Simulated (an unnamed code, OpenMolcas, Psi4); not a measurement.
# How long does CCSD(T) take for CF2NSi?

CF2NSi (SMILES N#C[Si](F)F) has 5 atoms, and is taken here as neutral and with spin multiplicity 2. A run at the CCSD(T)/def2-SVP level (74 basis functions) needed 13 s in the unnamed code, on 1 thread of an Arm Neoverse V2.

Neighbour distances: Si–F 1.61 Å, Si–C 1.86 Å, C–N 1.16 Å. Single points, run with the unnamed code. Settings: def2-SVP (74 functions); unrestricted. Each one ran with 1 thread of an Arm Neoverse V2.

| Method | Energy (hartree) | Correlation energy (hartree) | Wall time | Notes |
| --- | --- | --- | --- | --- |
| PBE | −581.32129 | – | 2.1 s |  |
| SVWN5 | −578.56451 | – | 0.95 s |  |
| r²SCAN | −581.60345 | – | 5.1 s |  |
| HF | −579.87020 | – | 1.8 s |  |
| B3LYP | −581.77795 | – | 2.9 s |  |
| PBE0-D4 | −581.34462 | – | 2.9 s |  |
| ωB97M-V | −581.67299 | – | 13 s |  |
| B2PLYP | −581.41188 | – | 3.6 s | 9 frozen orbitals |
| MP2 | −580.58636 | −0.71615 | 1.7 s | 9 frozen orbitals |
| RPA@PBE | −580.88376 | −1.06558 | 3.3 s | 9 frozen orbitals |
| CCSD(T) | −580.61747 | −0.74727 | 13 s | 9 frozen orbitals |

No ratio to PBE is drawn for the higher levels, because of different settings or searches for a lower state. MP2 gives 96 % of the correlation energy of CCSD(T).

Another geometry was used too. Neighbour distances: Si–F 1.58 Å, Si–C 1.84 Å, C–N 1.15 Å. Single points, run with Psi4 1.11. Settings: aug-cc-pVDZ (119 functions); unrestricted.

| Method | Energy (hartree) | Correlation energy (hartree) | Dipole (D) | Notes |
| --- | --- | --- | --- | --- |
| BLYP | −582.08573 | – | 2.31 | also forces |
| M06-L | −582.07526 | – | 2.41 | also forces |
| HF | −580.24172 | – | 2.56 | also forces |
| B3LYP | −582.13353 | – | 2.37 | also forces |
| DSD-PBEP86 | −581.36427 | – | – | 9 frozen orbitals; density fitting for correlation |
| MP2 | −581.00549 | −0.76377 | – | 9 frozen orbitals |
| MP3 | −581.00172 | −0.76000 | – | 9 frozen orbitals |

The geometry is the same as just above. Single points, run with OpenMolcas 26.06. Settings: aug-cc-pVDZ (119 functions); unrestricted. Each run used 1 thread of an Intel Xeon Platinum 8259CL (Cascade Lake).

| Method | Energy (hartree) | Dipole (D) | Notes |
| --- | --- | --- | --- |
| PBE | −581.67345 | 2.26 | also forces |
| r²SCAN | −581.96196 | 2.36 |  |
| HF | −580.24172 | 2.56 | also forces |
| PBE0 | −581.69753 | 2.33 | also forces |

On like hardware and at like settings, PBE0 took about as long as PBE. No ratio to PBE is drawn for r²SCAN, since the runs differ in settings.

The CCSD(T)/def2-SVP run was launched with `dft run job.yaml --threads 1 --pin off --max-ram 3480MiB --events-out events.jsonl --progress --plain --runs-dir runs`.

Each time is the wall time of a single run on a shared host, where other jobs can slow it. The unnamed code was a development build of December 2026, and later builds may differ in speed. Unless noted, its times include a search for a lower state from other starts. The results hold for the settings shown, and need not be converged.
